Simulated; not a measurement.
# How long does HSE06 take for Ga8Al16N24?

The system is an interface cell of composition Ga8Al16N24. A run at the HSE06 level (48 atoms, 3×4×1 k mesh) needed 32 s, on one NVIDIA GB300 GPU and 8 threads of an Arm Neoverse V2. Every run below took under a minute.

Cell: 48 atoms, edges of 5.073, 3.114 and 32.653 Å, angles of 90°. Single point with forces, populations and analysis of states, computed with an electronic-structure code. Settings: plane waves to 420 eV with PAW; a 3×4×1 k mesh; no spin polarisation. HSE06 took 32 s on one NVIDIA GB300 GPU and 8 threads of an Arm Neoverse V2. Result: gap 3.88 eV, largest force 0.065 eV/Å.

Another structure of this composition, at the start: 48 atoms, edges of 5.073, 3.114 and 32.778 Å, angles of 90°. Relaxation of the atoms and part of the cell, run with an electronic-structure code. Further output: populations. Settings: plane waves to 420 eV with PAW; a 4×6×1 k mesh; no spin polarisation. PBEsol took 13 s on one NVIDIA GB300 GPU and 8 threads of an Arm Neoverse V2. Result: gap 2.51 eV.

The HSE06 run was launched with `dft run in.yaml --threads 8 --pin off --max-ram 118750MiB --runs-dir r --events-out ev --progress --plain --backend cuda --devices 0,`.

Times are wall-clock times, each measured once on a host shared with other jobs, which makes it rough. Other jobs may have used the GPU too. The program was a development build of December 2026, and later builds may differ in speed. Gaps lie between the cell's highest filled and lowest empty level on the k mesh. Results belong to these settings; their convergence is not shown here.
